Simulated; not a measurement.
# Timings for CH3OSSb: LDA, CCSD(T) and more

CH3OSSb (SMILES O=[C](S)[SbH2]) has 7 atoms, and is taken here as neutral and with spin multiplicity 1. A run at the CCSD(T)/def2-TZVPP level (196 basis functions) finished in 1.8 min, on 2 threads of an Arm Neoverse V2. Every run below took under five minutes.

Neighbour distances include: C–Sb 2.22 Å, C–S 1.79 Å, C–O 1.19 Å, Sb–H 1.70 to 1.71 Å. Single points, computed with an electronic-structure code. Settings: core potential. Hardware for each run: 2 threads of an Arm Neoverse V2.

| Method | Basis | Energy (hartree) | Correlation energy (hartree) | HOMO–LUMO gap (eV) | Dipole (D) | Wall time | Notes |
| --- | --- | --- | --- | --- | --- | --- | --- |
| LDA | def2-TZVPP (196 functions) | −750.98521 | – | 3.47 | – | 1.2 s |  |
| BLYP-D4 | def2-TZVPP (196 functions) | −753.56223 | – | 3.48 | – | 2.1 s |  |
| B97M-V | def2-TZVPP (196 functions) | −753.49389 | – | 3.91 | – | 9.5 s |  |
| r²SCAN-D4 | def2-TZVPP (196 functions) | −753.62824 | – | 3.87 | 2.68 | 4.9 s | also forces |
| CAM-B3LYP-D4 | def2-TZVPP (196 functions) | −753.57211 | – | 7.71 | – | 3.3 s |  |
| HSE06-D4 | def2-TZVPP (196 functions) | −753.34630 | – | 4.72 | – | 3.3 s |  |
| PBE0-D4 | def2-TZVPP (196 functions) | −753.36101 | – | 5.48 | – | 2.9 s |  |
| B2PLYP | def2-TZVPP (196 functions) | −753.19701 | – | – | – | 6.0 s | 11 frozen orbitals |
| MP2 | def2-QZVPP (356 functions) | −752.51564 | −1.20268 | – | – | 16 s | 11 frozen orbitals |
| RPA@PBE | def2-TZVPP (196 functions) | −752.63767 | −1.40695 | – | – | 5.5 s | 11 frozen orbitals |
| CCSD(T) | def2-TZVPP (196 functions) | −752.27067 | −0.97618 | – | – | 1.8 min | 11 frozen orbitals |

On like hardware and at like settings, B2PLYP/def2-TZVPP took about 4.8 times as long as LDA/def2-TZVPP, RPA@PBE/def2-TZVPP about 4.4 times and CCSD(T)/def2-TZVPP about 88 times. No ratio to LDA/def2-TZVPP is drawn for r²SCAN-D4/def2-TZVPP or MP2/def2-QZVPP, since the runs differ in settings.

The CCSD(T)/def2-TZVPP run was launched with `dft run in.yaml --threads 2 --pin off --events-out ev --progress --plain --max-ram 4352MiB`.

Times are wall-clock times, each measured once on a host shared with other jobs, which makes it rough. The times of the program are those of a development build of December 2026. Unless noted, its times include a search for a lower state from other starts. Results belong to these settings; their convergence is not shown here.
